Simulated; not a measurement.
# The cost of calculations on LiH2Se

LiH2Se (SMILES [Li+].[SeH2]) has 4 atoms, and is taken here with a charge of +1 and with spin multiplicity 1. A run at the CCSD(T)/def2-TZVPPD level (113 basis functions) took 4.7 s, on 2 threads of an Arm Neoverse V2.

Neighbour distances: Se–H 1.47 Å. No bond of normal length joins Li and H2Se, which come within 3.78 Å. Single points, computed with an electronic-structure code. Settings: def2-TZVPPD (113 functions). Hardware for each run: 2 threads of an Arm Neoverse V2.
- PBE-D4: 0.90 s; energy −2409.66246 hartree
- r²SCAN-D4: 2.2 s; energy −2410.03575 hartree
- B3LYP-D4: 1.2 s; energy −2410.09899 hartree
- PBE0-D4: 0.95 s; energy −2409.74590 hartree, HOMO–LUMO gap 5.11 eV
- ωB97M-V: 3.7 s; energy −2409.89937 hartree
- CCSD(T) (9 frozen orbitals): 4.7 s; energy −2408.60452 hartree, correlation energy −0.34621 hartree

On like hardware and at like settings, ωB97M-V took about 1.7 times as long as r²SCAN-D4, and CCSD(T) about 2.2 times. No ratio to r²SCAN-D4 is drawn for PBE0-D4, because of a very short run.

The CCSD(T) run was launched with `dft run in.yaml --threads 2 --pin off --events-out ev --progress --plain --max-ram 5222MiB`.

Each time is the wall time of a single run on a shared host, where other jobs can slow it. The program was a development build of December 2026, and later builds may differ in speed. Unless noted, its times include a search for a lower state from other starts. The results hold for the settings shown, and need not be converged.
